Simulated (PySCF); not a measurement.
# How long does PBE0 take for C6H11N3?

C6H11N3 (SMILES Cc1cnn(C(C)C)n1) has 20 atoms, and is taken here as neutral and with spin multiplicity 1. An NMR calculation at the PBE0/pcSseg-1 level (208 basis functions) took 30 s in PySCF, on 1 thread of an Arm Neoverse V2. Every run below took under a minute.

Neighbour distances: N–N 1.31 to 1.32 Å, C–N 1.33 to 1.46 Å, C–C 1.41 to 1.52 Å, C–H 1.09 to 1.10 Å. NMR calculations, run with PySCF 2.14.0 (with in-house routines). Settings: pcSseg-1 (208 functions); density fitting. Each one ran with 1 thread of an Arm Neoverse V2.

| Method | Mean C shielding (ppm) | Mean H shielding (ppm) | HOMO–LUMO gap (eV) | Wall time | Notes |
| --- | --- | --- | --- | --- | --- |
| PBE | 113.8 | 28.74 | 5.25 | 41 s |  |
| PBE0 | 117.6 | 28.74 | 7.31 | 30 s | continuum solvent, cyclohexane |

No ratio is drawn from the two times, since the runs differ in settings.

Times are wall-clock times, each measured once on a host shared with other jobs, which makes it rough. The results hold for the settings shown, and need not be converged.
